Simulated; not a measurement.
# How long does CCSD(T) take for AuPBrF3?

AuPBrF3 (SMILES F[P+](F)(F)[Au-][Br]) has 6 atoms, and is taken here as neutral and with spin multiplicity 3, which need not be its ground state. A run at the CCSD(T)/def2-SVP level (124 basis functions) finished in 3.4 min, on 2 threads of an Arm Neoverse V2. Every run below took under five minutes.

Neighbour distances: Au–Br 2.67 Å, Au–P 2.42 Å, P–F 1.58 to 1.59 Å. Single points, computed with an electronic-structure code. Settings: unrestricted; core potential. Each one ran with 2 threads of an Arm Neoverse V2.
- MP2 (def2-TZVPP, 239 functions; 17 frozen orbitals): 41 s; energy −3348.27184 hartree, correlation energy −1.79585 hartree
- CCSD(T) (def2-SVP, 124 functions; 17 frozen orbitals): 3.4 min; energy −3346.89349 hartree, correlation energy −1.27995 hartree

No ratio is drawn from the two times, since the runs differ in settings.

Another geometry was used too. Neighbour distances: Au–Br 2.38 Å, Au–P 2.20 Å, P–F 1.57 Å. Single point, computed with an electronic-structure code. Settings: def2-SVPD (169 functions); unrestricted; core potential. PBE0 took 94 s on 2 threads of an Arm Neoverse V2. Result: energy −3349.41610 hartree.

The CCSD(T)/def2-SVP run was launched with `dft run input.yaml --threads 2 --pin off --max-ram 5220MiB --events-out events.jsonl --progress --plain --runs-dir runs`.

Times are wall-clock times, each measured once on a shared host, where other jobs can slow it. The times of the program are those of a development build of December 2026. Unless noted, its times include a search for a lower state from other starts. Results belong to these settings; their convergence is not shown here.
